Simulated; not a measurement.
# CHOS2 at 6 levels of theory: results, times and hardware

CHOS2 has 5 atoms, and is taken here with a charge of +1 and with spin multiplicity 1. A run at the CCSD(T)/def2-TZVPP level (160 basis functions) finished in 60 s, on 2 threads of an Arm Neoverse V2.

Neighbour distances: S–O 1.46 Å, C–S 1.48 Å, C–H 1.08 Å. No bond of normal length joins SO and CHS, which come within 2.46 Å. Single points, run with an electronic-structure code. Settings: def2-TZVPP (160 functions). Each run used 2 threads of an Arm Neoverse V2.
- PBE-D4: 2.9 s; energy −909.50309 hartree
- r²SCAN-D4: 5.5 s; energy −909.83569 hartree
- B3LYP-D4: 2.8 s; energy −909.98954 hartree
- PBE0-D4: 2.8 s; energy −909.53939 hartree, HOMO–LUMO gap 2.06 eV
- ωB97M-V: 18 s; energy −909.87525 hartree
- CCSD(T) (12 frozen orbitals): 60 s; energy −908.79673 hartree, correlation energy −0.79375 hartree

On like hardware and at like settings, r²SCAN-D4 took about 1.9 times as long as PBE-D4, ωB97M-V about 6.3 times and CCSD(T) about 21 times.

The CCSD(T) run was launched with `dft run in.yaml --threads 2 --pin off --events-out ev --progress --plain --max-ram 4352MiB`.

Times are wall-clock times, each measured once on a shared host, where other jobs can slow it. The program was a development build of December 2026, and later builds may differ in speed. Unless noted, its times include a search for a lower state from other starts. The results hold for the settings shown, and need not be converged.
